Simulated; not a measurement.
# C5H5ClO: results and run times by method

C5H5ClO (SMILES OC1=C(Cl)CC=C1) has 12 atoms, and is taken here as neutral and with spin multiplicity 1. A run at the CCSD(T)/def2-SVP level (127 basis functions) took 44 s, on 2 threads of an Intel Xeon at 2.5 GHz (Skylake/Cascade Lake). Every run below took under a minute.

Neighbour distances include: C–Cl 1.73 Å, C–O 1.34 Å, C–C 1.35 to 1.50 Å, O–H 0.97 Å. Single points, run with an electronic-structure code. Each one ran with 2 threads of an Intel Xeon at 2.5 GHz (Skylake/Cascade Lake).
- MP2 (def2-TZVPP, 298 functions; 11 frozen orbitals): 33 s; energy −727.90746 hartree, correlation energy −1.22132 hartree
- CCSD(T) (def2-SVP, 127 functions; 11 frozen orbitals): 44 s; energy −727.28346 hartree, correlation energy −1.06052 hartree

No ratio is drawn from the two times, since the runs differ in settings.

Another geometry was used too. Neighbour distances include: C–Cl 1.73 Å, C–O 1.35 Å, C–C 1.34 to 1.49 Å, O–H 0.97 Å. Single point, run with an electronic-structure code. Settings: def2-SVP (127 functions); no search from other starts. r²SCAN-D4 took 4.8 s on 2 threads of an Intel Xeon at 2.5 GHz (Skylake/Cascade Lake). Result: energy −728.40677 hartree, HOMO–LUMO gap 3.68 eV.

The CCSD(T)/def2-SVP run was launched with `dft run input.yaml --threads 2 --pin off --max-ram 5220MiB --events-out events.jsonl --progress --plain --runs-dir runs`.

Times are wall-clock times, each measured once on a host shared with other jobs, which makes it rough. The times of the program are those of a development build of December 2026. Unless noted, its times include a search for a lower state from other starts. The results hold for the settings shown, and need not be converged.
